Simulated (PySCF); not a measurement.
# C7H10O at 2 levels of theory: results, times and hardware

C7H10O (SMILES OC1C2C=CC1CC2) has 18 atoms, and is taken here as neutral and with spin multiplicity 1. A run at the B3LYP/def2-SVP level (162 basis functions) needed 12 s in PySCF, on 1 thread of an Arm Neoverse V1.

Neighbour distances: C–O 1.39 Å, C–C 1.33 to 1.55 Å, O–H 0.96 Å, C–H 1.07 to 1.09 Å. NMR calculation with field gradients and fields on a grid, run with PySCF 2.14.0 (with in-house routines). Settings: pcSseg-1 (186 functions); density fitting; continuum solvent, dichloromethane. ωB97X-D took 54 s on 1 thread of an Arm Neoverse V1. Result: mean C shielding 112.6 ppm, mean H shielding 28.94 ppm, HOMO–LUMO gap 11.22 eV.

The geometry is the same as above. Single point, computed with PySCF 2.14.0 (with in-house routines). Settings: def2-SVP (162 functions); density fitting; continuum solvent, dichloromethane. B3LYP took 12 s on 1 thread of an Arm Neoverse V1. Result: energy −347.69479 hartree, HOMO–LUMO gap 7.15 eV, dipole 1.94 D.

Each time is the wall time of a single run on a shared host, where other jobs can slow it. The results hold for the settings shown, and need not be converged.
